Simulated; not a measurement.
# C5HF3O: results and run times by method

C5HF3O (SMILES O=CC#CC(F)=C(F)F) has 10 atoms, and is taken here as neutral and with spin multiplicity 3, which need not be its ground state. A run at the PBE0/def2-SVPD level (200 basis functions) finished in 11 s, on 4 threads of an Arm Neoverse V1. Every run below took under a minute.

Neighbour distances: C–F 1.30 to 1.34 Å, C–O 1.21 Å, C–C 1.22 to 1.44 Å, C–H 1.12 Å. Single point, computed with an electronic-structure code. Settings: def2-SVPD (200 functions); unrestricted. PBE0 took 11 s on 4 threads of an Arm Neoverse V1. Result: energy −564.67049 hartree.

Another geometry was used too. Neighbour distances: C–F 1.32 to 1.35 Å, C–O 1.20 Å, C–C 1.21 to 1.43 Å, C–H 1.11 Å. Single point, run with an electronic-structure code. Settings: def2-SVP (131 functions); unrestricted; no search from other starts. r²SCAN-D4 took 5.1 s on 4 threads of an Arm Neoverse V1. Result: energy −564.95131 hartree.

The PBE0/def2-SVPD run was launched with `dft run input.yaml --threads 4 --pin off --max-ram 7830MiB --events-out events.jsonl --progress --plain --runs-dir runs`.

Each time is the wall time of a single run on a host shared with other jobs, which makes it rough. The program was a development build of December 2026, and later builds may differ in speed. Unless noted, its times include a search for a lower state from other starts. Results belong to these settings; their convergence is not shown here.
